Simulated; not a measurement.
# AlBSiNH5: results and run times by method

AlBSiNH5 has 9 atoms, and is taken here as neutral and with spin multiplicity 1. A run at the CCSD(T)/def2-TZVPP level (216 basis functions) took 28 s, on 2 threads of an Intel Xeon 6975P-C (Granite Rapids). Every run below took under a minute.

Neighbour distances include: Si–N 1.72 Å, Al–N 1.79 Å, B–Si 1.82 Å, Si–H 1.48 Å. Single points, run with an electronic-structure code. Settings: def2-TZVPP (216 functions). Each one ran with 2 threads of an Intel Xeon 6975P-C (Granite Rapids).
- PBE-D4: 1.4 s; energy −614.10526 hartree
- r²SCAN-D4: 2.5 s; energy −614.39950 hartree
- B3LYP-D4: 1.6 s; energy −614.57153 hartree
- PBE0-D4: 1.9 s; energy −614.16541 hartree, HOMO–LUMO gap 2.76 eV
- ωB97M-V: 5.5 s; energy −614.42529 hartree
- CCSD(T) (12 frozen orbitals): 28 s; energy −613.44255 hartree, correlation energy −0.56435 hartree

At the same numerical settings on the same kind of machine, r²SCAN-D4 took about 1.8 times as long as PBE-D4, ωB97M-V about 3.8 times and CCSD(T) about 19 times.

The CCSD(T) run was launched with `dft run in.yaml --threads 2 --pin off --events-out ev --progress --plain --max-ram 4352MiB`.

Each time is the wall time of a single run on a shared host, where other jobs can slow it. The times of the program are those of a development build of December 2026. Unless noted, its times include a search for a lower state from other starts. Results belong to these settings; their convergence is not shown here.
